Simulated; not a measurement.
# How long does r²SCAN take for K2NiF4?

The system is a crystal of composition K2NiF4. A run at the r²SCAN+U level (14 atoms, 4×8×8 k mesh) took 2.1 min, on 2 threads of an Intel Xeon Platinum 8488C (Sapphire Rapids).

Starting cell: 7 atoms, space group I4/mmm, edges of 7.133 Å, angles of 147.3°, 147.3° and 46.9°, 15.06 Å³ per atom. Relaxation of cell and atoms, computed with an electronic-structure code. Further output: populations and fields on a grid. Settings: plane waves to 420 eV with PAW; a 10×10×10 k mesh; spin-polarised. PBE took 14 min on 1 thread of an Arm Neoverse V2. Result: relaxed volume 15.78 Å³/atom, gap 0.90 eV, net moment 2.00 μB.

Another cell: 14 atoms, space group I4/mmm, edges of 14.251, 7.125 and 7.125 Å, angles of 147.3°, 147.3° and 46.9°, 14.99 Å³ per atom. Single point with forces and stress, computed with an electronic-structure code. Settings: plane waves to 500 eV with PAW (an earlier set); a 4×8×8 k mesh; no spin polarisation. r²SCAN+U (U = 2.5 eV on Ni) took 2.1 min on 2 threads of an Intel Xeon Platinum 8488C (Sapphire Rapids). Result: no gap, pressure −1.3 GPa, largest force 0.348 eV/Å.

The r²SCAN+U run was launched with `dft run input.yaml --threads 2 --pin off --max-ram 5632MiB --backend cpu --events-out ev --progress --plain --runs-dir out`.

Times are wall-clock times, each measured once on a shared host, where other jobs can slow it. The times of the program are those of a development build of December 2026. With spin, its times can include a search for a lower state. Gaps are read on the k mesh, which can miss the band edges. The results hold for the settings shown, and need not be converged.
